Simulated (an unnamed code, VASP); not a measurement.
Timings for CaPd: PBE and r²SCAN

The system is a crystal of composition CaPd. A run at the r²SCAN level (2 atoms, 8×8×8 k mesh) took 69 s in VASP, with 1 MPI rank on an AMD EPYC 7R13 (Zen 3).

Starting cell: 2 atoms, space group Fm-3m, edges of 4.153 Å, angles of 60°, 25.33 Å³ per atom. Relaxation of cell and atoms, run with the unnamed code. Settings: plane waves to 420 eV with PAW; a 10×10×10 k mesh; no spin polarisation; PBE. Result: relaxed volume 25.43 Å³/atom, gap 0.13 eV.

Another cell: 2 atoms, space group Fm-3m, edges of 3.728 Å, angles of 60°, 18.31 Å³ per atom. Single point, run with VASP 6.6.1. Settings: plane waves to 550 eV with PAW (Ca_sv, Pd); an 8×8×8 k mesh; no spin polarisation. r²SCAN took 69 s with 1 MPI rank on an AMD EPYC 7R13 (Zen 3). Result: gap 0.37 eV, pressure 26.6 GPa.

The time of r²SCAN includes a first step with PBE, which took 15 s. A busy host probably lengthened the run of r²SCAN.

Each step of the r²SCAN run was launched with:
    mpirun -np 1 vasp_std > vasp.out

Each time is the wall time of a single run on a shared host, where other jobs can slow it. Gaps are read on the k mesh, which can miss the band edges. The results hold for the settings shown, and need not be converged.
